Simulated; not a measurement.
# The cost of calculations on C2H7AlClF

C2H7AlClF has 12 atoms, and is taken here as neutral and with spin multiplicity 1. A run at the CCSD(T)/def2-TZVPP level (275 basis functions) took 94 s, on 8 threads of an Arm Neoverse V2.

Neighbour distances include: Al–Cl 2.70 Å, Al–F 1.69 Å, Al–C 1.94 Å, Cl–H 1.29 Å. The geometry need not be a minimum. Single points, computed with an electronic-structure code. Each run used 8 threads of an Arm Neoverse V2.

| Method | Basis | Energy (hartree) | Correlation energy (hartree) | HOMO–LUMO gap (eV) | Wall time | Notes |
| --- | --- | --- | --- | --- | --- | --- |
| LDA | def2-TZVPP (275 functions) | −879.14569 | – | – | 0.80 s |  |
| PBE-D4 | def2-TZVPP (275 functions) | −882.56985 | – | – | 1.1 s |  |
| B97M-V | def2-TZVPP (275 functions) | −882.89457 | – | – | 4.3 s |  |
| r²SCAN-D4 | def2-TZVPP (275 functions) | −882.95850 | – | – | 2.3 s |  |
| HF | STO-3G (40 functions) | −870.58269 | – | – | 0.10 s |  |
| B3LYP-D4 | def2-TZVPP (275 functions) | −883.16583 | – | – | 1.5 s |  |
| PBE0-D4 | def2-TZVPP (275 functions) | −882.64651 | – | 7.64 | 1.8 s |  |
| ωB97M-V | def2-TZVPP (275 functions) | −882.98712 | – | – | 4.4 s |  |
| PBE-QIDH | def2-TZVPP (275 functions) | −882.45053 | – | – | 2.9 s | 13 frozen orbitals |
| MP2 | def2-QZVPP (521 functions) | −881.87288 | −0.97619 | – | 11 s | 13 frozen orbitals |
| RPA@PBE | def2-TZVPP (275 functions) | −882.29927 | −1.48729 | – | 3.2 s | 13 frozen orbitals |
| CCSD(T) | def2-TZVPP (275 functions) | −881.85594 | −0.98814 | – | 94 s | 13 frozen orbitals |

On like hardware and at like settings, PBE-QIDH/def2-TZVPP took about 2.5 times as long as PBE-D4/def2-TZVPP, RPA@PBE/def2-TZVPP about 2.8 times and CCSD(T)/def2-TZVPP about 81 times. No ratio to PBE-D4/def2-TZVPP is drawn for MP2/def2-QZVPP, since the runs differ in settings.

The CCSD(T)/def2-TZVPP run was launched with `dft run in.yaml --threads 8 --pin off --events-out ev --progress --plain --max-ram 19148MiB`.

Times are wall-clock times, each measured once on a host shared with other jobs, which makes it rough. The program was a development build of December 2026, and later builds may differ in speed. Unless noted, its times include a search for a lower state from other starts. The results hold for the settings shown, and need not be converged.
